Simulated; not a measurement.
# Timings for CH4FNS: r²SCAN, CCSD(T) and more

CH4FNS (SMILES NSCF) has 8 atoms, and is taken here as neutral and with spin multiplicity 1. A run at the CCSD(T)/def2-TZVP level (154 basis functions) needed 30 s, on 2 threads of an Arm Neoverse V1.

Neighbour distances include: N–S 1.71 Å, C–S 1.84 Å, C–F 1.35 Å, N–H 1.01 Å. Single points, run with an electronic-structure code. Each one ran with 2 threads of an Arm Neoverse V1.

| Method | Basis | Energy (hartree) | Wall time | Notes |
| --- | --- | --- | --- | --- |
| r²SCAN-D4 | def2-SVP (80 functions) | −592.86064 | 1.2 s | no search from other starts |
| HF | STO-3G (28 functions) | −584.64986 | 0.10 s |  |

No ratio is drawn from the two times, since the runs differ in settings.

Another geometry was used too. Neighbour distances include: N–S 1.73 Å, C–S 1.80 Å, C–F 1.37 Å, N–H 1.02 Å. Single point, run with an electronic-structure code. Settings: def2-TZVP (154 functions). CCSD(T) (8 frozen orbitals) took 30 s on 2 threads of an Arm Neoverse V1. Result: energy −592.54326 hartree, correlation energy −0.86227 hartree.

The CCSD(T)/def2-TZVP run was launched with `dft run input.yaml --threads 2 --pin off --max-ram 4350MiB --events-out events.jsonl --progress --plain --runs-dir runs`.

Times are wall-clock times, each measured once on a host shared with other jobs, which makes it rough. The times of the program are those of a development build of December 2026. Unless noted, its times include a search for a lower state from other starts. The results hold for the settings shown, and need not be converged.
